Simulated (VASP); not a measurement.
# How long does HSE06 take for Ga3SbAs2?

The system is an interface cell of composition Ga3SbAs2. A run at the HSE06 level (6 atoms, 4×4×2 k mesh) took 49 min in VASP, with 1 MPI rank on an AMD EPYC (Zen 5).

Cell: 6 atoms, edges of 4.323, 4.323 and 9.828 Å, angles of 90°, 90° and 120°. Single points with forces and stress, computed with VASP 6.6.1. Settings: plane waves to 400 eV with PAW (As, Ga_d, Sb); no spin polarisation.
- PBEsol (6×6×3 mesh): 24 s with 1 MPI rank on an Intel Xeon Platinum 8481C (Sapphire Rapids); no gap, largest force 0.013 eV/Å
- HSE06 (4×4×2 mesh): 49 min with 1 MPI rank on an AMD EPYC (Zen 5); gap 0.29 eV, largest force 0.160 eV/Å

No ratio is drawn from the two times, since the runs differ in hardware and settings. The time of HSE06 includes a first step with PBE, which took 26 s.

Each step of the HSE06 run was launched with `mpirun -np 1 vasp_std > vasp.out`.

Each time is the wall time of a single run on a host shared with other jobs, which makes it rough. Gaps lie between the cell's highest filled and lowest empty level on the k mesh. Results belong to these settings; their convergence is not shown here.
